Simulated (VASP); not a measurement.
# What PBE and r²SCAN cost for Ge3Bi2

The system is a crystal of composition Ge3Bi2. A run at the r²SCAN level (5 atoms, 8×8×6 k mesh) took 11 min in VASP, with 1 MPI rank on an Intel Xeon.

Cell: 5 atoms, space group P-4m2, edges of 4.322, 4.322 and 7.127 Å, angles of 90°, 26.63 Å³ per atom. Single points with forces, stress and fields on a grid, computed with VASP 6.6.1. Settings: an 8×8×6 k mesh; no spin polarisation. Each run used 1 MPI rank on an Intel Xeon.

| Method | Basis | Gap (eV) | Pressure (GPa) | Largest force (eV/Å) | Wall time |
| --- | --- | --- | --- | --- | --- |
| PBE | PAW (Bi_d, Ge_d), 500 eV | none | −0.1 | 0.001 | 2.7 min |
| r²SCAN | PAW (Bi_d, Ge_d), 550 eV | none | −1.5 | 0.038 | 11 min |

No ratio is drawn from the two times, since the runs differ in settings. The time of r²SCAN includes a first step with PBE, which took 2.9 min.

Each step of the r²SCAN run was launched with `mpirun -np 1 vasp_std > vasp.out`.

Times are wall-clock times, each measured once on a shared host, where other jobs can slow it. Results belong to these settings; their convergence is not shown here.
